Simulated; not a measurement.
How long does r²SCAN take for TiRu2O6?

The system is a crystal of composition TiRu2O6. A run at the r²SCAN level (9 atoms, 12×12×8 k mesh) needed 2.7 min, on 4 threads of an Arm Neoverse V2. Every run below took under five minutes.

Cell: 9 atoms, space group C2/m, edges of 7.322, 7.322 and 4.764 Å, angles of 93.8°, 93.8° and 24°, 11.54 Å³ per atom. Single points with forces, stress, bands on a path, DOS, Bader charges and populations, run with an electronic-structure code. Settings: a 12×12×8 k mesh; no spin polarisation. Each run used 4 threads of an Arm Neoverse V2.

Method  Basis        Gap (eV)  Pressure (GPa)  Largest force (eV/Å)  Wall time  Notes
PBE     PAW, 420 eV  none      0.0             0.005                 89 s
r²SCAN  PAW, 500 eV  none      −5.2            0.252                 2.7 min    also fields on a grid

No cost ratio is given, since the runs differ in settings.

The r²SCAN run was launched with:
    dft run input.yaml --threads 4 --pin off --max-ram 8192MiB --backend cpu --events-out ev --progress --plain --runs-dir out

Times are wall-clock times, each measured once on a host shared with other jobs, which makes it rough. The times of the program are those of a development build of December 2026. The results hold for the settings shown, and need not be converged.
